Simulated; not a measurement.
# What r²SCANh and B2PLYP cost for C2H7OPSi

C2H7OPSi has 12 atoms, and is taken here with a charge of +1 and with spin multiplicity 2. A run at the B2PLYP/aug-cc-pVDZ level (186 basis functions) needed 45 s, on 4 threads of an Arm Neoverse V1. Every run below took under a minute.

Neighbour distances include: Si–P 2.25 Å, Si–C 1.88 Å, C–O 1.36 Å, C–C 1.33 Å. Single point with forces, computed with an electronic-structure code. Settings: aug-cc-pVDZ (186 functions); unrestricted. B2PLYP (13 frozen orbitals) took 45 s on 4 threads of an Arm Neoverse V1. Result: energy −785.74975 hartree.

Another geometry was used too. Neighbour distances include: Si–P 2.14 Å, Si–C 1.74 Å, C–O 1.29 Å, C–C 1.45 Å. No bond of normal length joins C2H5OPSi, H and H, which come within 1.44 Å. The geometry need not be a minimum. Single point with forces, computed with an electronic-structure code. Settings: def2-TZVP (209 functions); restricted open-shell. r²SCANh-D3(BJ)-ATM took 20 s on 4 threads of an Arm Neoverse V1. Result: energy −785.85711 hartree.

The B2PLYP/aug-cc-pVDZ run was launched with `dft run in.yaml --threads 4 --pin off --events-out ev --progress --plain --max-ram 10444MiB`.

Times are wall-clock times, each measured once on a host shared with other jobs, which makes it rough. The times of the program are those of a development build of December 2026. Unless noted, its times include a search for a lower state from other starts. The results hold for the settings shown, and need not be converged.
